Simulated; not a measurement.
# The cost of calculations on C3H3BrO

C3H3BrO (SMILES BrC=C1CO1) has 8 atoms, and is taken here as neutral and with spin multiplicity 1. A run at the CCSD(T)/def2-TZVPP level (214 basis functions) needed 1.9 min, on 4 threads of an Arm Neoverse V2. Every run below took under five minutes.

Neighbour distances: C–Br 1.88 Å, C–O 1.35 to 1.47 Å, C–C 1.31 to 1.42 Å, C–H 1.08 to 1.09 Å. Single points, computed with an electronic-structure code. Hardware for each run: 4 threads of an Arm Neoverse V2.

| Method | Basis | Energy (hartree) | Correlation energy (hartree) | HOMO–LUMO gap (eV) | Dipole (D) | Wall time | Notes |
| --- | --- | --- | --- | --- | --- | --- | --- |
| BLYP-D4 | def2-TZVPP (214 functions) | −2765.47767 | – | 4.61 | – | 1.5 s |  |
| revPBE-D4 | def2-TZVPP (214 functions) | −2765.24430 | – | 4.69 | – | 1.5 s |  |
| B97M-V | def2-TZVPP (214 functions) | −2765.01370 | – | 5.33 | – | 7.0 s |  |
| r²SCAN-D4 | def2-TZVPP (214 functions) | −2765.37534 | – | 5.15 | 1.45 | 3.8 s | also forces |
| CAM-B3LYP-D4 | def2-TZVPP (214 functions) | −2765.53300 | – | 9.37 | – | 2.6 s |  |
| HSE06-D4 | def2-TZVPP (214 functions) | −2764.97713 | – | 6.14 | – | 2.4 s |  |
| PBE0-D4 | def2-TZVPP (214 functions) | −2764.98272 | – | 6.93 | – | 2.2 s |  |
| PBE-QIDH | def2-TZVPP (214 functions) | −2764.63302 | – | – | – | 4.2 s | 13 frozen orbitals |
| MP2 | def2-QZVPP (407 functions) | −2764.01786 | −1.34949 | – | – | 15 s | 13 frozen orbitals |
| RPA@PBE | def2-TZVPP (214 functions) | −2764.06773 | −1.51577 | – | – | 3.7 s | 13 frozen orbitals |
| CCSD(T) | def2-TZVPP (214 functions) | −2763.65641 | −1.04578 | – | – | 1.9 min | 13 frozen orbitals |

At the same numerical settings on the same kind of machine, PBE-QIDH/def2-TZVPP took about 2.8 times as long as BLYP-D4/def2-TZVPP, RPA@PBE/def2-TZVPP about 2.5 times and CCSD(T)/def2-TZVPP about 76 times. No ratio to BLYP-D4/def2-TZVPP is drawn for r²SCAN-D4/def2-TZVPP or MP2/def2-QZVPP, since the runs differ in settings.

The CCSD(T)/def2-TZVPP run was launched with `dft run in.yaml --threads 4 --pin off --events-out ev --progress --plain --max-ram 10444MiB`.

Each time is the wall time of a single run on a shared host, where other jobs can slow it. The times of the program are those of a development build of December 2026. Unless noted, its times include a search for a lower state from other starts. Results belong to these settings; their convergence is not shown here.
